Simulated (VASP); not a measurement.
What PBE and r²SCAN cost for CaAl2B2

The system is a crystal of composition CaAl2B2. A run at the r²SCAN level (5 atoms, 6×6×6 k mesh) took 5.0 min in VASP, with 1 MPI rank on an Intel Xeon (Emerald Rapids). Every run below took under ten minutes.

Cell: 5 atoms, space group I4/mmm, edges of 3.905, 3.905 and 5.736 Å, angles of 70.1°, 70.1° and 90°, 15.33 Å³ per atom. Single point with forces and stress, computed with VASP 6.6.1. Settings: plane waves to 550 eV with PAW (Al, B, Ca_sv); a 6×6×6 k mesh; no spin polarisation. r²SCAN took 5.0 min with 1 MPI rank on an Intel Xeon (Emerald Rapids). Result: no gap, pressure −11.7 GPa, largest force 0.055 eV/Å.

The time of r²SCAN includes a first step with PBE, which took 73 s.

Another cell: 5 atoms, space group I4/mmm, edges of 3.895, 3.895 and 5.721 Å, angles of 70.1°, 70.1° and 90°, 15.21 Å³ per atom. Single point with forces and stress, run with VASP 6.6.1. Settings: plane waves to 500 eV with PAW (Al, B, Ca_sv); a 7×7×7 k mesh; no spin polarisation. PBE took 34 s with 1 MPI rank on an Intel Xeon Platinum 8481C (Sapphire Rapids). Result: no gap, pressure −10.2 GPa, largest force 0.117 eV/Å.

Each step of the r²SCAN run was launched with:
    mpirun -np 1 vasp_std > vasp.out

Times are wall-clock times, each measured once on a host shared with other jobs, which makes it rough. Results belong to these settings; their convergence is not shown here.
